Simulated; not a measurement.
The cost of calculations on Si48O95Cl

The system is a supercell of composition Si48O95Cl with a charge of −1 per cell. A run at the HSE06 level (144 atoms, 1×1×1 k mesh) took 7.4 min, on 8 threads of an Arm Neoverse V2, building on an earlier run. Every run below took under ten minutes.

Cell: 144 atoms, edges of 11.362, 14.372 and 14.189 Å, angles of 90°, 90° and 108.4°, 15.27 Å³ per atom. Single points with forces, computed with an electronic-structure code. Settings: no spin polarisation. Each run used 8 threads of an Arm Neoverse V2.

Method  Basis                         k mesh         Gap (eV)  Largest force (eV/Å)  Wall time  Notes
PBE     PAW (an earlier set), 420 eV  2×2×2 shifted  1.79      0.054                 4.4 min    started from an earlier run; also populations and analysis of states
r²SCAN  PAW (an earlier set), 500 eV  1×1×1          1.91      0.567                 43 s
HSE06   PAW (an earlier set), 420 eV  1×1×1          2.61      0.556                 7.4 min    started from an earlier run; also populations and analysis of states

No ratio to PBE is drawn for r²SCAN or HSE06, since the runs differ in settings.

The HSE06 run was launched with:
    dft run input.yaml --threads 8 --pin off --max-ram 19783MiB --backend cpu --events-out ev --progress --plain --runs-dir out

Each time is the wall time of a single run on a host shared with other jobs, which makes it rough. The times of the program are those of a development build of December 2026. Gaps lie between the cell's highest filled and lowest empty level on the k mesh. Results belong to these settings; their convergence is not shown here.
